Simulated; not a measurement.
# The cost of calculations on CCoO

CCoO has 3 atoms, and is taken here with a charge of +1 and with spin multiplicity 3, which need not be its ground state. A run at the CCSDT(Q)/def2-SVP level (59 basis functions) finished in 21 s, on one NVIDIA H100 GPU and 2 threads of an AMD EPYC 7R13 (Zen 3).

Neighbour distances: Co–C 1.71 Å, C–O 1.14 Å. Single points, computed with an electronic-structure code. Settings: def2-SVP (59 functions); unrestricted.

| Method | Energy (hartree) | Correlation energy (hartree) | Wall time | Hardware | Notes |
| --- | --- | --- | --- | --- | --- |
| PBE | −1495.17839 | – | 7.5 s | 1 thread, AMD EPYC 7R13 (Zen 3) |  |
| r²SCAN | −1495.46591 | – | 3.7 s | 1 thread, AMD EPYC 7R13 (Zen 3) |  |
| HF | −1493.54984 | – | 3.7 s | 1 thread, AMD EPYC 7R13 (Zen 3) |  |
| B3LYP | −1495.56751 | – | 3.2 s | 1 thread, AMD EPYC 7R13 (Zen 3) |  |
| PBE0 | −1495.17525 | – | 2.7 s | 1 thread, AMD EPYC 7R13 (Zen 3) |  |
| ωB97M-V | −1495.42602 | – | 11 s | 1 thread, AMD EPYC 7R13 (Zen 3) |  |
| B2PLYP | −1495.12699 | – | 6.0 s | 1 thread, AMD EPYC 7R13 (Zen 3) | 11 frozen orbitals |
| RPA@PBE | −1494.25419 | −0.77392 | 11 s | 1 thread, AMD EPYC 7R13 (Zen 3) | 11 frozen orbitals |
| CCSD(T) | −1494.07819 | −0.52835 | 45 s | 1 thread, AMD EPYC 7R13 (Zen 3) | 11 frozen orbitals |
| CCSDT(Q) | −1494.08155 | −0.53171 | 21 s | 1 × NVIDIA H100 + 2 threads, AMD EPYC 7R13 (Zen 3) | 11 frozen orbitals |

No ratio to PBE is drawn for the higher levels, because of different hardware or searches for a lower state. CCSDT(Q) lies 3.36 millihartree below CCSD(T).

The CCSDT(Q) run was launched with `dft run in.yaml --threads 2 --pin off --events-out ev --progress --plain --max-ram 24576MiB --backend cuda --devices 0, --max-vram 18GiB`.

Times are wall-clock times, each measured once on a shared host, where other jobs can slow it. Other jobs may have used the GPU too. The program was a development build of December 2026, and later builds may differ in speed. Unless noted, its times include a search for a lower state from other starts. The results hold for the settings shown, and need not be converged.
